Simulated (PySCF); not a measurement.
# C3H6BNO2 at 5 levels of theory: results, times and hardware

C3H6BNO2 (SMILES [NH3+][BH2-]C#CC(=O)O) has 13 atoms, and is taken here as neutral and with spin multiplicity 1. An NMR calculation at the BHandHLYP/pcSseg-1 level (149 basis functions) took 13 s in PySCF, on 1 thread of an Arm Neoverse V1.

Neighbour distances include: C–O 1.21 to 1.34 Å, B–N 1.63 Å, C–C 1.22 to 1.44 Å, B–C 1.56 Å. NMR calculations, run with PySCF 2.14.0 (with in-house routines). Settings: pcSseg-1 (149 functions); density fitting. Hardware for each run: 1 thread of an Arm Neoverse V1.

| Method | Mean C shielding (ppm) | Mean H shielding (ppm) | HOMO–LUMO gap (eV) | Wall time |
| --- | --- | --- | --- | --- |
| OPBE | 68.5 | 28.09 | 4.53 | 20 s |
| PBE | 58.6 | 28.10 | 4.47 | 20 s |
| BHandHLYP | 59.1 | 28.28 | 8.90 | 13 s |
| CAM-B3LYP | 57.1 | 28.22 | 9.18 | 18 s |
| mPW1PW91 | 60.1 | 28.19 | 6.73 | 13 s |

At the same numerical settings on the same kind of machine, mPW1PW91 took about 0.66 times as long as PBE. A ratio under one can come from fewer iterations or a quieter host.

Each time is the wall time of a single run on a shared host, where other jobs can slow it. The results hold for the settings shown, and need not be converged.
